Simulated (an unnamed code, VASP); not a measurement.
# Cu2GeCl4 at 2 levels of theory: results, times and hardware

The system is a crystal of composition Cu2GeCl4. A relaxation of cell and atoms at the r²SCAN+rVV10 level (7 atoms, 6×6×6 k mesh) needed 3.2 h in VASP, with 1 MPI rank on an Intel Xeon.

Starting cell: 7 atoms, space group I4/mmm, edges of 6.850 Å, angles of 136.4°, 136.4° and 63.4°, 21.59 Å³ per atom. Relaxation of cell and atoms, computed with VASP 6.6.1. Settings: plane waves to 660 eV with PAW (Cl, Cu, Ge_d); a 6×6×6 k mesh; no spin polarisation. r²SCAN+rVV10 took 3.2 h with 1 MPI rank on an Intel Xeon. Result: relaxed volume 21.92 Å³/atom, no gap.

The time of r²SCAN+rVV10 includes a first relaxation with PBE, which took 50 min.

Starting cell: 7 atoms, space group P1, edges of 6.810, 6.859 and 6.842 Å, angles of 136°, 136.7° and 63.2°, 21.48 Å³ per atom. Relaxation of cell and atoms, computed with the unnamed code. Further output: fields on a grid. Settings: plane waves to 420 eV with PAW; a 6×6×6 k mesh; no spin polarisation. PBEsol result: relaxed volume 22.63 Å³/atom, gap 1.31 eV.

Each step of the r²SCAN+rVV10 run was launched with `mpirun -np 1 vasp_std > vasp.out`.

Times are wall-clock times, each measured once on a host shared with other jobs, which makes it rough. The unnamed code was a development build of December 2026. Gaps are read on the k mesh, which can miss the band edges. Results belong to these settings; their convergence is not shown here.
